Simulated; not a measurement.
# The cost of calculations on Si48C47O

The system is a supercell of composition Si48C47O with a charge of +2 per cell. A run at the HSE06 level (96 atoms, 1×1×1 shifted k mesh) finished in 51 s, on one NVIDIA H100 GPU and 2 threads of an AMD EPYC 7R13 (Zen 3). Every run below took under a minute.

Cell: 96 atoms, edges of 9.234, 10.663 and 10.076 Å, angles of 90°, 10.33 Å³ per atom. Single point with forces, populations, fields on a grid and analysis of states, computed with an electronic-structure code. Settings: plane waves to 420 eV with PAW; a 1×1×1 shifted k mesh; no spin polarisation; symmetry off. HSE06 took 51 s on one NVIDIA H100 GPU and 2 threads of an AMD EPYC 7R13 (Zen 3). Result: gap 3.29 eV, largest force 0.057 eV/Å.

Starting cell: 96 atoms, edges of 9.234, 10.663 and 10.076 Å, angles of 90°, 10.33 Å³ per atom. Its atoms' positions may differ from those above. Relaxation of the atoms, run with an electronic-structure code. Further output: populations. Settings: plane waves to 420 eV with PAW; a 1×1×1 shifted k mesh; no spin polarisation; symmetry off. PBEsol took 10 s on one NVIDIA H100 GPU and 2 threads of an AMD EPYC 7R13 (Zen 3). Result: gap 2.22 eV.

The HSE06 run was launched with `dft run in.yaml --threads 2 --pin off --max-ram 20900MiB --runs-dir r --events-out ev --progress --plain --backend cuda --devices 0, --max-vram 18GiB`.

Times are wall-clock times, each measured once on a host shared with other jobs, which makes it rough. Other jobs may have used the GPU too. The times of the program are those of a development build of December 2026. Gaps lie between the cell's highest filled and lowest empty level on the k mesh. The results hold for the settings shown, and need not be converged.
